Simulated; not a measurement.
# The cost of calculations on C4H4BrFSi

C4H4BrFSi (SMILES FC1=CC=C[SiH]1Br) has 11 atoms, and is taken here as neutral and with spin multiplicity 1. A run at the r²SCAN-D4/def2-SVP level (140 basis functions) needed 1.9 s, on 2 threads of an Intel Xeon 6975P-C (Granite Rapids). Every run below took under ten seconds.

Neighbour distances include: Si–Br 2.22 Å, Si–C 1.88 to 1.90 Å, C–F 1.34 Å, C–C 1.34 to 1.46 Å. Single points, computed with an electronic-structure code. Each run used 2 threads of an Intel Xeon 6975P-C (Granite Rapids).

| Method | Basis | Energy (hartree) | HOMO–LUMO gap (eV) | Wall time | Notes |
| --- | --- | --- | --- | --- | --- |
| r²SCAN-D4 | def2-SVP (140 functions) | −3117.56314 | 3.10 | 1.9 s | no search from other starts |
| HF | STO-3G (56 functions) | −3080.26168 | – | 0.26 s |  |

No cost ratio is given, since the runs differ in settings.

The r²SCAN-D4/def2-SVP run was launched with `dft run input.yaml --threads 2 --pin off --max-ram 5220MiB --events-out events.jsonl --progress --plain --runs-dir runs`.

Each time is the wall time of a single run on a host shared with other jobs, which makes it rough. The program was a development build of December 2026, and later builds may differ in speed. Unless noted, its times include a search for a lower state from other starts. The results hold for the settings shown, and need not be converged.
